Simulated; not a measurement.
# What r²SCAN and CCSD(T) cost for CH2F2Ge

CH2F2Ge (SMILES F[CH2][Ge][F]) has 6 atoms, and is taken here as neutral and with spin multiplicity 1. A run at the CCSD(T)/def2-TZVP level (153 basis functions) took 2.6 min, on 1 thread of an Arm Neoverse N1. Every run below took under five minutes.

Neighbour distances: Ge–F 1.80 Å, Ge–C 2.02 Å, C–F 1.39 Å, C–H 1.10 Å. Single points, computed with an electronic-structure code. Hardware for each run: 1 thread of an Arm Neoverse N1.

| Method | Basis | Energy (hartree) | Correlation energy (hartree) | HOMO–LUMO gap (eV) | Dipole (D) | Wall time | Notes |
| --- | --- | --- | --- | --- | --- | --- | --- |
| PBE0 | def2-TZVPD (189 functions) | −2315.60903 | – | 4.38 | 0.49 | 14 s | also forces |
| CCSD(T) | def2-TZVP (153 functions) | −2314.31624 | −0.93355 | – | – | 2.6 min | 12 frozen orbitals |

No cost ratio is given, since the runs differ in settings.

Another geometry was used too. Neighbour distances: Ge–F 1.81 Å, Ge–C 2.07 Å, C–F 1.40 Å, C–H 1.10 Å. Single point, computed with an electronic-structure code. Settings: def2-SVP (84 functions); no search from other starts. r²SCAN-D4 took 3.9 s on 1 thread of an Arm Neoverse N1. Result: energy −2315.42764 hartree.

The CCSD(T)/def2-TZVP run was launched with `dft run input.yaml --threads 1 --pin off --max-ram 2610MiB --events-out events.jsonl --progress --plain --runs-dir runs`.

Each time is the wall time of a single run on a shared host, where other jobs can slow it. The times of the program are those of a development build of December 2026. Unless noted, its times include a search for a lower state from other starts. Results belong to these settings; their convergence is not shown here.
